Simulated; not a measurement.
# C5H6O2S: results and run times by method

C5H6O2S (SMILES COc1csc(O)c1) has 14 atoms, and is taken here as neutral and with spin multiplicity 1. A run at the CCSD(T)/def2-SVP level (146 basis functions) finished in 90 s, on 2 threads of an Arm Neoverse V1. Every run below took under five minutes.

Neighbour distances include: C–S 1.75 to 1.76 Å, C–O 1.35 to 1.41 Å, C–C 1.38 to 1.44 Å, O–H 0.97 Å. Single points, run with an electronic-structure code. Hardware for each run: 2 threads of an Arm Neoverse V1.

| Method | Basis | Energy (hartree) | Correlation energy (hartree) | Wall time | Notes |
| --- | --- | --- | --- | --- | --- |
| MP2 | def2-TZVPP (343 functions) | −741.63635 | −1.44996 | 28 s | 12 frozen orbitals |
| CCSD(T) | def2-SVP (146 functions) | −740.90205 | −1.25481 | 90 s | 12 frozen orbitals |

No ratio is drawn from the two times, since the runs differ in settings.

Another geometry was used too. Neighbour distances include: C–S 1.73 Å, C–O 1.35 to 1.41 Å, C–C 1.36 to 1.42 Å, O–H 0.96 Å. Single point, computed with an electronic-structure code. Settings: def2-SVP (146 functions); no search from other starts. r²SCAN-D4 took 4.5 s on 2 threads of an Arm Neoverse V1. Result: energy −742.14972 hartree, HOMO–LUMO gap 4.29 eV.

The CCSD(T)/def2-SVP run was launched with `dft run input.yaml --threads 2 --pin off --max-ram 5220MiB --events-out events.jsonl --progress --plain --runs-dir runs`.

Times are wall-clock times, each measured once on a host shared with other jobs, which makes it rough. The times of the program are those of a development build of December 2026. Unless noted, its times include a search for a lower state from other starts. The results hold for the settings shown, and need not be converged.
